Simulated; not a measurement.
# What PBE and PBE0 cost for InICl2

InICl2 has 4 atoms, and is taken here as neutral and with spin multiplicity 3, which need not be its ground state. A run at the PBE0-D4/def2-TZVP level (174 basis functions) took 16 s, on 4 threads of an Arm Neoverse V2.

Neighbour distances: In–I 2.64 Å, In–Cl 2.33 Å. Single points, run with an electronic-structure code. Settings: def2-TZVP (174 functions); unrestricted; no search from other starts; core potential. Hardware for each run: 4 threads of an Arm Neoverse V2.
- PBE-D4 (started from an earlier run): 6.0 s; energy −1407.92339 hartree
- r²SCAN-D4 (started from an earlier run): 24 s; energy −1408.42611 hartree
- PBE0-D4: 16 s; energy −1408.00790 hartree

No ratio to PBE-D4 is drawn for r²SCAN-D4 or PBE0-D4, because of different settings or a start from an earlier run.

The PBE0-D4 run was launched with `dft run in.yaml --threads 4 --pin off --events-out ev --progress --plain --max-ram 3916MiB`.

Each time is the wall time of a single run on a host shared with other jobs, which makes it rough. The program was a development build of December 2026, and later builds may differ in speed. The results hold for the settings shown, and need not be converged.
